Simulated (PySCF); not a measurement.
# C6H8FNO: results and run times by method

C6H8FNO (SMILES Cc1c(N)coc1CF) has 17 atoms, and is taken here as neutral and with spin multiplicity 1. An NMR calculation at the HSE06/pcSseg-1 level (193 basis functions) needed 55 s in PySCF, on 1 thread of an Arm Neoverse V1. Every run below took under a minute.

Neighbour distances include: C–F 1.38 Å, C–O 1.35 Å, C–N 1.39 Å, C–C 1.37 to 1.49 Å. NMR calculations, run with PySCF 2.14.0 (with in-house routines). Settings: pcSseg-1 (193 functions); density fitting. Hardware for each run: 1 thread of an Arm Neoverse V1.

| Method | Mean C shielding (ppm) | Mean H shielding (ppm) | HOMO–LUMO gap (eV) | Wall time |
| --- | --- | --- | --- | --- |
| HSE06 | 80.8 | 27.91 | 5.27 | 55 s |
| PBE0 | 81.8 | 27.91 | 6.05 | 27 s |

Times are wall-clock times, each measured once on a shared host, where other jobs can slow it. The results hold for the settings shown, and need not be converged.
